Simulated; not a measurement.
The cost of calculations on CH5BClNO

CH5BClNO (SMILES OCNBCl) has 10 atoms, and is taken here as neutral and with spin multiplicity 1. A run at the CCSD(T)/def2-TZVPP level (236 basis functions) needed 1.7 min, on 4 threads of an Arm Neoverse V2.

Neighbour distances include: B–Cl 1.76 Å, C–O 1.40 Å, C–N 1.44 Å, B–N 1.39 Å. Single points, run with an electronic-structure code. Each one ran with 4 threads of an Arm Neoverse V2.

Method     Basis                       Energy (hartree)  Correlation energy (hartree)  HOMO–LUMO gap (eV)  Dipole (D)  Wall time  Notes
PBE-D4     def2-TZVPP (236 functions)  −655.88711        –                             5.76                3.51        1.9 s      also forces
r²SCAN-D4  def2-TZVPP (236 functions)  −656.17230        –                             6.44                3.58        3.7 s      also forces
B3LYP-D4   def2-TZVPP (236 functions)  −656.34549        –                             7.71                3.57        3.5 s      also forces
PBE0-D4    def2-TZVPP (236 functions)  −655.93852        –                             8.20                –           2.1 s
ωB97X-V    def2-TZVPP (236 functions)  −656.18333        –                             12.74               –           6.0 s
B2PLYP     def2-TZVPP (236 functions)  −656.02752        –                             –                   –           4.3 s      9 frozen orbitals
MP2        def2-QZVPP (448 functions)  −655.45047        −0.98200                      –                   –           22 s       9 frozen orbitals
CCSD(T)    def2-TZVPP (236 functions)  −655.43466        −0.98813                      –                   –           1.7 min    9 frozen orbitals

With matching settings and hardware, r²SCAN-D4/def2-TZVPP took about 1.9 times as long as PBE-D4/def2-TZVPP, and B3LYP-D4/def2-TZVPP about 1.8 times. No ratio to PBE-D4/def2-TZVPP is drawn for the other higher levels, since the runs differ in settings.

The CCSD(T)/def2-TZVPP run was launched with:
    dft run in.yaml --threads 4 --pin off --events-out ev --progress --plain --max-ram 10444MiB

Times are wall-clock times, each measured once on a shared host, where other jobs can slow it. The times of the program are those of a development build of December 2026. Unless noted, its times include a search for a lower state from other starts. Results belong to these settings; their convergence is not shown here.
